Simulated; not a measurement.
Timings for Hf5Se6S4: PBE, HSE06 and more

The system is a periodic cell of composition Hf5Se6S4. A run at the HSE06 level (15 atoms, 2×2×2 k mesh) took 2.6 min, on 4 threads of an AMD EPYC 9R14 (Zen 4). Every run below took under five minutes.

Cell: 15 atoms, space group P1, edges of 5.999, 6.358 and 9.714 Å, angles of 109.1°, 90.3° and 90.3°, 23.34 Å³ per atom. Single points with bands on a path, computed with an electronic-structure code. Settings: no spin polarisation. Hardware for each run: 4 threads of an AMD EPYC 9R14 (Zen 4).

Method      Basis        k mesh  Gap (eV)  Pressure (GPa)  Largest force (eV/Å)  Wall time  Notes
PBE-D3(BJ)  PAW, 420 eV  2×2×2   0.47      0.2             0.045                 6.4 s      also forces and stress
r²SCAN      PAW, 500 eV  6×6×4   0.80      1.6             0.294                 2.6 min    also forces and stress
HSE06       PAW, 420 eV  2×2×2   1.19      –               –                     2.6 min

No ratio to PBE-D3(BJ) is drawn for r²SCAN or HSE06, since the runs differ in settings. From PBE-D3(BJ) to HSE06 the gap goes from 0.47 to 1.19 eV.

The HSE06 run was launched with:
    dft run input.yaml --threads 4 --pin off --max-ram 10240MiB --backend cpu --events-out ev --progress --plain --runs-dir out

Times are wall-clock times, each measured once on a host shared with other jobs, which makes it rough. The times of the program are those of a development build of December 2026. Gaps are read on the k mesh, which can miss the band edges. Results belong to these settings; their convergence is not shown here.
